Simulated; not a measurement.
# Timings for Na4ICl3: PBE and r²SCAN

The system is a crystal of composition Na4ICl3. A run at the r²SCAN level (8 atoms, 4×6×4 k mesh) finished in 2.2 min, on 1 thread of an AMD EPYC (Zen 3).

Cell: 8 atoms, space group Pmmm, edges of 5.983, 4.172 and 8.414 Å, angles of 90°, 26.25 Å³ per atom. Single points with forces and stress, run with an electronic-structure code. Settings: a 4×6×4 k mesh; no spin polarisation. Each run used 1 thread of an AMD EPYC (Zen 3).
- PBE (plane waves to 420 eV with PAW; also bands on a path, DOS, Bader charges, populations and fields on a grid): 11 min; gap 3.64 eV, pressure 0.0 GPa, largest force 0.009 eV/Å
- r²SCAN (plane waves to 500 eV with PAW): 2.2 min; gap 4.34 eV, pressure −0.9 GPa, largest force 0.019 eV/Å

No cost ratio is given, since the runs differ in settings.

The r²SCAN run was launched with `dft run input.yaml --threads 1 --pin off --max-ram 2560MiB --backend cpu --events-out ev --progress --plain --runs-dir out`.

Each time is the wall time of a single run on a shared host, where other jobs can slow it. The times of the program are those of a development build of December 2026. Gaps are read on the k mesh, which can miss the band edges. Results belong to these settings; their convergence is not shown here.
